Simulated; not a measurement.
# The cost of calculations on CH2FSi

CH2FSi has 5 atoms, and is taken here as neutral and with spin multiplicity 2. A run at the CCSD(T)/def2-TZVPP level (132 basis functions) took 56 s, on 2 threads of an Arm Neoverse V1. Every run below took under a minute.

Neighbour distances: Si–C 1.83 Å, C–F 1.33 Å, Si–H 1.52 Å, C–H 1.09 Å. Single points, run with an electronic-structure code. Settings: def2-TZVPP (132 functions); unrestricted. Each run used 2 threads of an Arm Neoverse V1.

| Method | Energy (hartree) | Correlation energy (hartree) | Wall time | Notes |
| --- | --- | --- | --- | --- |
| PBE-D4 | −428.30297 | – | 2.6 s |  |
| r²SCAN-D4 | −428.50016 | – | 7.0 s |  |
| B3LYP-D4 | −428.62047 | – | 3.7 s |  |
| PBE0-D4 | −428.32710 | – | 3.6 s |  |
| ωB97M-V | −428.52708 | – | 14 s |  |
| CCSD(T) | −427.90210 | −0.53462 | 56 s | 7 frozen orbitals |

No ratio to PBE-D4 is drawn for the higher levels, because of different settings or searches for a lower state. ⟨S²⟩ of the unrestricted determinant reaches 1.06, against 0.75 for a pure spin state.

The CCSD(T) run was launched with `dft run in.yaml --threads 2 --pin off --events-out ev --progress --plain --max-ram 4352MiB`.

Each time is the wall time of a single run on a shared host, where other jobs can slow it. The program was a development build of December 2026, and later builds may differ in speed. Unless noted, its times include a search for a lower state from other starts. The results hold for the settings shown, and need not be converged.
